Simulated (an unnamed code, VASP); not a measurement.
# What PBE and HSE06 cost for AgBr

The system is a crystal of composition AgBr. A run at the HSE06 level (2 atoms, 6×6×6 k mesh) finished in 58 s in the unnamed code, on 2 threads of an Arm Neoverse V1.

Cell: 2 atoms, space group F-43m, edges of 4.415 Å, angles of 60°, 30.43 Å³ per atom. Single points with forces and stress, computed with the unnamed code. Settings: no spin polarisation.

| Method | Basis | k mesh | Gap (eV) | Pressure (GPa) | Wall time | Hardware | Notes |
| --- | --- | --- | --- | --- | --- | --- | --- |
| PBE | PAW, 420 eV | 8×8×8 | 1.09 | 1.0 | 3.1 s | 2 threads, Arm Neoverse V1 | also bands on a path and fields on a grid |
| r²SCAN | PAW, 500 eV | 6×6×6 | 1.53 | 0.0 | 4.4 s | 2 threads, Arm Neoverse N1 |  |
| HF | PAW, 420 eV | 6×6×6 | 9.38 | 6.3 | 70 s | 2 threads, Arm Neoverse V1 | also bands on a path |
| HSE06 | PAW, 420 eV | 6×6×6 | 2.42 | 0.8 | 58 s | 2 threads, Arm Neoverse V1 | also bands on a path |
| PBE0 | PAW, 420 eV | 6×6×6 | 3.11 | 0.8 | 57 s | 2 threads, Arm Neoverse V1 | also bands on a path |

On like hardware and at like settings, PBE0 took about 0.81 times as long as HF. A ratio under one can come from fewer iterations or a quieter host.

The cell is the same as above. Single points, run with VASP 6.6.1. Settings: plane waves to 520 eV with PAW (Ag, Br); no spin polarisation.

| Method | k mesh | Gap (eV) | Pressure (GPa) |
| --- | --- | --- | --- |
| PBE | 6×6×6 | 1.09 | 1.0 |
| r²SCAN | 6×6×6 | 1.49 | 0.0 |
| HSE06 | 4×4×4 | 2.41 | 0.8 |

The gap is 0.40 eV wider with r²SCAN than with PBE.

The starting cell is the same as above. Relaxation of cell and atoms, computed with the unnamed code. Further output: fields on a grid. Settings: plane waves to 420 eV with PAW; a 4×4×4 k mesh; no spin polarisation. HSE06 took 31 s on 2 threads of an Arm Neoverse V1. Result: relaxed volume 31.31 Å³/atom, gap 2.46 eV.

Starting cell: 2 atoms, space group F-43m, edges of 4.463 Å, angles of 60°, 31.44 Å³ per atom. Relaxations of cell and atoms, computed with the unnamed code. Settings: a 6×6×6 k mesh; no spin polarisation. Each run used 2 threads of an Arm Neoverse V1.

| Method | Basis | Relaxed volume (Å³/atom) | Gap (eV) | Wall time | Notes |
| --- | --- | --- | --- | --- | --- |
| LDA | PAW, 420 eV | 27.40 | 0.68 | 3.8 s |  |
| r²SCAN | PAW, 500 eV | 30.43 | 1.53 | 8.4 s | also fields on a grid |

No ratio is drawn from the two times, since the runs differ in settings.

The HSE06 (unnamed code, single point) run was launched with `dft run input.yaml --threads 2 --pin off --max-ram 2211MiB --backend cpu --events-out ev --progress --plain --runs-dir out`.

Times are wall-clock times, each measured once on a host shared with other jobs, which makes it rough. The unnamed code was a development build of December 2026, and later builds may differ in speed. Gaps are read on the k mesh, which can miss the band edges. Results belong to these settings; their convergence is not shown here.
